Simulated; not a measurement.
# The cost of calculations on AlSnH4OCl

AlSnH4OCl has 8 atoms, and is taken here with a charge of +1 and with spin multiplicity 2. A run at the r²SCAN-D4/def2-SVP level (96 basis functions) finished in 3.6 s, on 2 threads of an Intel Xeon Platinum 8259CL (Cascade Lake). Every run below took under ten seconds.

Neighbour distances include: Sn–Cl 2.52 Å, Al–Sn 2.88 Å, Al–Cl 2.19 Å, Al–O 1.83 Å. Single points, computed with an electronic-structure code. Settings: unrestricted. Each one ran with 2 threads of an Intel Xeon Platinum 8259CL (Cascade Lake).
- r²SCAN-D4 (def2-SVP, 96 functions; no search from other starts; core potential): 3.6 s; energy −994.08181 hartree
- HF (STO-3G, 54 functions): 4.5 s; energy −6733.00037 hartree

No cost ratio is given, since the runs differ in settings.

The r²SCAN-D4/def2-SVP run was launched with `dft run input.yaml --threads 2 --pin off --max-ram 4350MiB --events-out events.jsonl --progress --plain --runs-dir runs`.

Each time is the wall time of a single run on a shared host, where other jobs can slow it. The times of the program are those of a development build of December 2026. Unless noted, its times include a search for a lower state from other starts. The results hold for the settings shown, and need not be converged.
